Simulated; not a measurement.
Timings for SiH5S2: PBE, CCSD(T) and more

SiH5S2 (SMILES S[SiH2][SH2+]) has 8 atoms, and is taken here with a charge of +1 and with spin multiplicity 1. A run at the CCSD(T)/def2-TZVPP level (196 basis functions) finished in 55 s, on 2 threads of an Arm Neoverse V1. Every run below took under a minute.

Neighbour distances: Si–S 2.08 to 2.34 Å, S–H 1.35 Å, Si–H 1.47 Å. Single points, run with an electronic-structure code. Settings: def2-TZVPP (196 functions). Each run used 2 threads of an Arm Neoverse V1.

Method     Energy (hartree)  Correlation energy (hartree)  HOMO–LUMO gap (eV)  Wall time  Notes
PBE-D4     −1088.18337       –                             –                   4.0 s
r²SCAN-D4  −1088.59516       –                             –                   6.5 s
B3LYP-D4   −1088.74575       –                             –                   6.0 s
PBE0-D4    −1088.27916       –                             6.99                5.5 s
ωB97M-V    −1088.59673       –                             –                   19 s
CCSD(T)    −1087.28105       −0.55749                      –                   55 s       15 frozen orbitals

At the same numerical settings on the same kind of machine, r²SCAN-D4 took about 1.6 times as long as PBE-D4, ωB97M-V about 4.6 times and CCSD(T) about 14 times.

The CCSD(T) run was launched with:
    dft run in.yaml --threads 2 --pin off --events-out ev --progress --plain --max-ram 4352MiB

Times are wall-clock times, each measured once on a host shared with other jobs, which makes it rough. The program was a development build of December 2026, and later builds may differ in speed. Unless noted, its times include a search for a lower state from other starts. Results belong to these settings; their convergence is not shown here.
